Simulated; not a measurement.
# The cost of calculations on C2H9BGeSi

C2H9BGeSi (SMILES [BH2][GeH]([SiH3])[CH]=C) has 14 atoms, and is taken here as neutral and with spin multiplicity 1. A run at the CCSD(T)/def2-SVP level (137 basis functions) took 12 s, on 2 threads of an Intel Xeon 6975P-C (Granite Rapids). Every run below took under a minute.

Neighbour distances include: Ge–Si 2.41 Å, Ge–C 1.95 Å, B–Ge 2.04 Å, C–C 1.34 Å. Single points, run with an electronic-structure code. Hardware for each run: 2 threads of an Intel Xeon 6975P-C (Granite Rapids).
- MP2 (def2-TZVPP, 309 functions; 17 frozen orbitals): 7.2 s; energy −2470.76249 hartree, correlation energy −0.81377 hartree
- CCSD(T) (def2-SVP, 137 functions; 17 frozen orbitals): 12 s; energy −2470.24132 hartree, correlation energy −0.77399 hartree

No ratio is drawn from the two times, since the runs differ in settings.

Another geometry was used too. Neighbour distances include: Ge–Si 2.36 Å, Ge–C 1.97 Å, B–Ge 1.99 Å, C–C 1.32 Å. Single point, run with an electronic-structure code. Settings: def2-SVP (137 functions); no search from other starts. r²SCAN-D4 took 1.8 s on 2 threads of an Intel Xeon 6975P-C (Granite Rapids). Result: energy −2472.36362 hartree, HOMO–LUMO gap 3.49 eV.

The CCSD(T)/def2-SVP run was launched with `dft run input.yaml --threads 2 --pin off --max-ram 5220MiB --events-out events.jsonl --progress --plain --runs-dir runs`.

Times are wall-clock times, each measured once on a shared host, where other jobs can slow it. The times of the program are those of a development build of December 2026. Unless noted, its times include a search for a lower state from other starts. Results belong to these settings; their convergence is not shown here.
